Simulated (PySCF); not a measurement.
# How long does PBE0 take for C3H6F2OS?

C3H6F2OS (SMILES CSCOC(F)F) has 13 atoms, and is taken here as neutral and with spin multiplicity 1. An NMR calculation at the PBE0/pcSseg-1 level (156 basis functions) finished in 16 s in PySCF, on 1 thread of an Arm Neoverse V1. Every run below took under a minute.

Neighbour distances: C–S 1.82 Å, C–F 1.34 to 1.36 Å, C–O 1.35 to 1.41 Å, C–H 1.08 to 1.11 Å. NMR calculations, run with PySCF 2.14.0 (with in-house routines). Settings: density fitting. Each run used 1 thread of an Arm Neoverse V1.

| Method | Basis | Mean C shielding (ppm) | Mean H shielding (ppm) | HOMO–LUMO gap (eV) | Wall time | Notes |
| --- | --- | --- | --- | --- | --- | --- |
| PBE | pcSseg-1 (156 functions) | 107.3 | 27.59 | 5.53 | 21 s |  |
| revPBE | 6-311+G(2d,p) (233 functions) | 112.3 | 27.84 | 5.08 | 38 s |  |
| PBE0 | pcSseg-1 (156 functions) | 114.7 | 27.77 | 7.81 | 16 s | also field gradients |

No ratio to PBE/pcSseg-1 is drawn for PBE0/pcSseg-1, since the runs differ in settings.

Times are wall-clock times, each measured once on a shared host, where other jobs can slow it. Results belong to these settings; their convergence is not shown here.
